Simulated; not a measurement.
# What HF and r²SCAN cost for C2H4FGa

C2H4FGa has 8 atoms, and is taken here as neutral and with spin multiplicity 1. A run at the r²SCAN-D4/def2-SVP level (94 basis functions) took 1.2 s, on 2 threads of an Arm Neoverse V2. Every run below took under ten seconds.

Neighbour distances include: Ga–F 2.19 Å, Ga–C 2.19 Å, C–F 1.55 Å, C–C 1.51 Å. Single points, computed with an electronic-structure code. Hardware for each run: 2 threads of an Arm Neoverse V2.
- r²SCAN-D4 (def2-SVP, 94 functions; no search from other starts): 1.2 s; energy −2102.79260 hartree
- HF (STO-3G, 37 functions): 0.58 s; energy −2075.95594 hartree

No cost ratio is given, since the runs differ in settings.

The r²SCAN-D4/def2-SVP run was launched with `dft run input.yaml --threads 2 --pin off --max-ram 4350MiB --events-out events.jsonl --progress --plain --runs-dir runs`.

Times are wall-clock times, each measured once on a shared host, where other jobs can slow it. The times of the program are those of a development build of December 2026. Unless noted, its times include a search for a lower state from other starts. The results hold for the settings shown, and need not be converged.
